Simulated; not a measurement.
# K2O2: results and run times by method

K2O2 has 4 atoms, and is taken here with a charge of −1 and with spin multiplicity 2. A run at the CCSD(T)/def2-TZVPPD level (152 basis functions) needed 34 s, on 4 threads of an AMD EPYC 9B45 (Zen 5), building on an earlier run. Every run below took under a minute.

Neighbour distances: K–K 4.82 Å, K–O 2.49 to 2.53 Å, O–O 1.40 Å. Single points, run with an electronic-structure code. Settings: unrestricted; no search from other starts. Hardware for each run: 4 threads of an AMD EPYC 9B45 (Zen 5).

| Method | Basis | Energy (hartree) | Correlation energy (hartree) | Wall time | Notes |
| --- | --- | --- | --- | --- | --- |
| BLYP-D4 | def2-TZVPD (152 functions) | −1350.32471 | – | 1.5 s | started from an earlier run |
| PBE-D4 | def2-TZVPD (152 functions) | −1349.75555 | – | 1.4 s | started from an earlier run; also forces |
| r²SCAN-D4 | def2-TZVPD (152 functions) | −1350.18570 | – | 2.7 s | started from an earlier run |
| HF | 6-31G (72 functions) | −1347.88745 | – | 0.45 s |  |
| PBE0-D4 | def2-TZVPD (152 functions) | −1349.82493 | – | 2.2 s | started from an earlier run |
| r²SCANh-D4 | def2-TZVPD (152 functions) | −1350.16993 | – | 3.1 s | started from an earlier run |
| ωB97M-V | def2-TZVPD (152 functions) | −1350.21721 | – | 14 s | started from an earlier run |
| MP2 | def2-TZVPD (152 functions) | −1348.85110 | −0.79816 | 1.4 s | 12 frozen orbitals; started from an earlier run |
| RPA@PBE | def2-TZVPD (152 functions) | −1349.26529 | −1.29930 | 2.1 s | 12 frozen orbitals; started from an earlier run |
| CCSD(T) | def2-TZVPPD (152 functions) | −1348.90332 | −0.85038 | 34 s | 12 frozen orbitals; started from an earlier run |

No ratio to PBE-D4/def2-TZVPD is drawn for the higher levels, since the runs differ in settings. The highest filled level lies above zero in at least one run, where the extra charge is then held only by the finite basis. ⟨S²⟩ of the unrestricted determinant reaches 1.79, against 0.75 for a pure spin state.

The CCSD(T)/def2-TZVPPD run was launched with `dft run in.yaml --threads 4 --pin off --events-out ev --progress --plain --max-ram 3916MiB`.

Each time is the wall time of a single run on a host shared with other jobs, which makes it rough. The times of the program are those of a development build of December 2026. Results belong to these settings; their convergence is not shown here.
